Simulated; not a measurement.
# How long does r²SCAN take for CHFGeSi?

CHFGeSi (SMILES C#[Si][Ge][F]) has 5 atoms, and is taken here as neutral and with spin multiplicity 1. A run at the r²SCAN-D4/def2-SVP level (83 basis functions) finished in 2.1 s, on 1 thread of an AMD EPYC 7R43 (Zen 3). Every run below took under ten seconds.

Neighbour distances: Ge–Si 2.41 Å, Ge–F 1.85 Å, Si–C 1.70 Å, C–H 1.07 Å. Single points, computed with an electronic-structure code. Hardware for each run: 1 thread of an AMD EPYC 7R43 (Zen 3).

| Method | Basis | Energy (hartree) | Wall time | Notes |
| --- | --- | --- | --- | --- |
| r²SCAN-D4 | def2-SVP (83 functions) | −2504.37836 | 2.1 s | no search from other starts |
| HF | STO-3G (38 functions) | −2473.11897 | 0.48 s |  |

No ratio is drawn from the two times, since the runs differ in settings.

The r²SCAN-D4/def2-SVP run was launched with `dft run input.yaml --threads 1 --pin off --max-ram 2610MiB --events-out events.jsonl --progress --plain --runs-dir runs`.

Each time is the wall time of a single run on a shared host, where other jobs can slow it. The program was a development build of December 2026, and later builds may differ in speed. Unless noted, its times include a search for a lower state from other starts. Results belong to these settings; their convergence is not shown here.
